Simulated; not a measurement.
# ZrTe2 at 3 levels of theory: results, times and hardware

ZrTe2 has 3 atoms, and is taken here as neutral and with spin multiplicity 3, which need not be its ground state. A run at the PBE0-D4/def2-TZVP level (140 basis functions) took 19 s, on 4 threads of an Arm Neoverse V1.

Neighbour distances: Te–Te 2.77 Å, Zr–Te 2.66 Å. Single points, run with an electronic-structure code. Settings: def2-TZVP (140 functions); unrestricted; no search from other starts; core potential. Hardware for each run: 4 threads of an Arm Neoverse V1.
- PBE-D4 (started from an earlier run): 11 s; energy −583.12516 hartree
- r²SCAN-D4 (started from an earlier run): 23 s; energy −583.34918 hartree
- PBE0-D4: 19 s; energy −583.13153 hartree

No ratio to PBE-D4 is drawn for r²SCAN-D4 or PBE0-D4, because of different settings or a start from an earlier run.

The PBE0-D4 run was launched with `dft run in.yaml --threads 4 --pin off --events-out ev --progress --plain --max-ram 3916MiB`.

Each time is the wall time of a single run on a host shared with other jobs, which makes it rough. The program was a development build of December 2026, and later builds may differ in speed. Results belong to these settings; their convergence is not shown here.
